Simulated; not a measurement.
# Timings for NaMg6TiO8: PBE and r²SCAN

The system is a crystal of composition NaMg6TiO8. A run at the r²SCAN level (16 atoms, 8×8×4 k mesh) finished in 2.5 min, on 1 thread of an Intel Xeon 6975P-C (Granite Rapids).

Cell: 16 atoms, space group P4/mmm, edges of 4.266, 4.266 and 8.700 Å, angles of 90°, 9.89 Å³ per atom. Single points with forces, stress, populations and field gradients, computed with an electronic-structure code. Settings: an 8×8×4 k mesh; spin-polarised. Each run used 1 thread of an Intel Xeon 6975P-C (Granite Rapids).

| Method | Basis | Gap (eV) | Pressure (GPa) | Largest force (eV/Å) | Net moment (μB) | Wall time |
| --- | --- | --- | --- | --- | --- | --- |
| PBE | PAW, 420 eV | none | −0.6 | 0.045 | 1.00 | 64 s |
| r²SCAN | PAW, 500 eV | none | −5.7 | 0.075 | 1.00 | 2.5 min |

No ratio is drawn from the two times, since the runs differ in settings.

The r²SCAN run was launched with `dft run input.yaml --threads 1 --pin off --max-ram 2560MiB --backend cpu --events-out ev --progress --plain --runs-dir out`.

Times are wall-clock times, each measured once on a shared host, where other jobs can slow it. The times of the program are those of a development build of December 2026. With spin, its times can include a search for a lower state. The results hold for the settings shown, and need not be converged.
